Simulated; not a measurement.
How long does CCSD(T) take for SiN2H3F?

SiN2H3F has 7 atoms, and is taken here as neutral and with spin multiplicity 1. A run at the CCSD(T)/def2-SVP level (75 basis functions) took 3.9 s, on 1 thread of an Arm Neoverse V1.

Neighbour distances: Si–F 1.62 Å, Si–N 1.58 to 1.68 Å, N–H 1.01 Å. Single points, run with an electronic-structure code. Settings: def2-SVP (75 functions). Hardware for each run: 1 thread of an Arm Neoverse V1.

Method   Energy (hartree)  Correlation energy (hartree)  Wall time  Notes
BLYP     −500.40370        –                             1.6 s
PBE      −500.07568        –                             1.5 s
r²SCAN   −500.32251        –                             3.6 s
HF       −498.81568        –                             0.56 s
B3LYP    −500.46605        –                             1.9 s
PBE0-D4  −500.10910        –                             1.9 s
ωB97M-V  −500.36604        –                             9.6 s
B2PLYP   −500.14193        –                             2.9 s      8 frozen orbitals
MP2      −499.42787        −0.61219                      0.70 s     8 frozen orbitals
RPA@PBE  −499.71039        −0.93540                      2.7 s      8 frozen orbitals
CCSD(T)  −499.46502        −0.64934                      3.9 s      8 frozen orbitals

On like hardware and at like settings, ωB97M-V took about 6.5 times as long as PBE, B2PLYP about 2.0 times and RPA@PBE about 1.8 times. No ratio to PBE is drawn for MP2 or CCSD(T), because of different settings or a very short run. MP2 gives 94 % of the correlation energy of CCSD(T).

The CCSD(T) run was launched with:
    dft run run.yaml --threads 1 --pin off --max-ram 3480MiB --events-out events.jsonl --progress --plain --runs-dir runs

Times are wall-clock times, each measured once on a shared host, where other jobs can slow it. The times of the program are those of a development build of December 2026. Unless noted, its times include a search for a lower state from other starts. The results hold for the settings shown, and need not be converged.
